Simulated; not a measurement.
Timings for C2H5FO2Si: PBE and CAM-B3LYP

C2H5FO2Si has 11 atoms, and is taken here with a charge of +1 and with spin multiplicity 2. A run at the CAM-B3LYP-D3(BJ)-ATM/6-31++G** level (142 basis functions) needed 19 s, on 4 threads of an Arm Neoverse N1. Every run below took under a minute.

Neighbour distances include: Si–F 1.59 Å, Si–O 1.69 Å, C–O 1.21 to 1.34 Å, C–C 1.49 Å. Single points, run with an electronic-structure code. Each run used 4 threads of an Arm Neoverse N1.

Method                Basis                      Energy (hartree)  Wall time  Notes
PBE                   cc-pVTZ (254 functions)    −618.36987        24 s       unrestricted; also forces
CAM-B3LYP-D3(BJ)-ATM  6-31++G** (142 functions)  −618.61358        19 s       restricted open-shell; density fitting

No cost ratio is given, since the runs differ in settings.

The CAM-B3LYP-D3(BJ)-ATM/6-31++G** run was launched with:
    dft run in.yaml --threads 4 --pin off --events-out ev --progress --plain --max-ram 10444MiB

Each time is the wall time of a single run on a shared host, where other jobs can slow it. The times of the program are those of a development build of December 2026. Unless noted, its times include a search for a lower state from other starts. Results belong to these settings; their convergence is not shown here.
